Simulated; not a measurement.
# What PBE and PBE0 cost for CH3F5OW

CH3F5OW has 11 atoms, and is taken here as neutral and with spin multiplicity 3, which need not be its ground state. A run at the PBE0-D4/def2-TZVP level (275 basis functions) needed 13 s, on one NVIDIA H100 GPU and 2 threads of an AMD EPYC 7R13 (Zen 3). Every run below took under a minute.

Neighbour distances: W–F 1.86 to 1.87 Å, W–O 1.83 Å, C–O 1.40 Å, C–H 1.10 Å. Single points, computed with an electronic-structure code. Settings: def2-TZVP (275 functions); unrestricted; no search from other starts; core potential. Each one ran with one NVIDIA H100 GPU and 2 threads of an AMD EPYC 7R13 (Zen 3).
- PBE-D4 (started from an earlier run): 9.5 s; energy −681.30751 hartree
- r²SCAN-D4 (started from an earlier run): 12 s; energy −681.63706 hartree
- PBE0-D4: 13 s; energy −681.22382 hartree

No ratio to PBE-D4 is drawn for r²SCAN-D4 or PBE0-D4, because of different settings or a start from an earlier run.

The PBE0-D4 run was launched with `dft run in.yaml --threads 2 --pin off --events-out ev --progress --plain --max-ram 31744MiB --backend cuda --devices 0, --max-vram 18GiB`.

Each time is the wall time of a single run on a shared host, where other jobs can slow it. Other jobs may have used the GPU too. The program was a development build of December 2026, and later builds may differ in speed. Results belong to these settings; their convergence is not shown here.
